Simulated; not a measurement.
# The cost of calculations on LiVRh2

The system is a crystal of composition LiVRh2. A relaxation of cell and atoms at the r²SCAN level (4 atoms, 14×14×14 k mesh) needed 80 s, on 1 thread of an Arm Neoverse V1. Every run below took under five minutes.

Starting cell: 4 atoms, space group Fm-3m, edges of 4.178 Å, angles of 60°, 12.90 Å³ per atom. Relaxations of cell and atoms, computed with an electronic-structure code. Settings: a 14×14×14 k mesh; no spin polarisation. Hardware for each run: 1 thread of an Arm Neoverse V1.
- PBE (plane waves to 420 eV with PAW): 24 s; relaxed volume 12.88 Å³/atom, no gap
- r²SCAN (plane waves to 500 eV with PAW): 80 s; relaxed volume 12.60 Å³/atom, no gap

No cost ratio is given, since the runs differ in settings.

The r²SCAN run was launched with `dft run input.yaml --threads 1 --pin off --max-ram 2560MiB --backend cpu --events-out ev --progress --plain --runs-dir out`.

Each time is the wall time of a single run on a shared host, where other jobs can slow it. The program was a development build of December 2026, and later builds may differ in speed. Results belong to these settings; their convergence is not shown here.
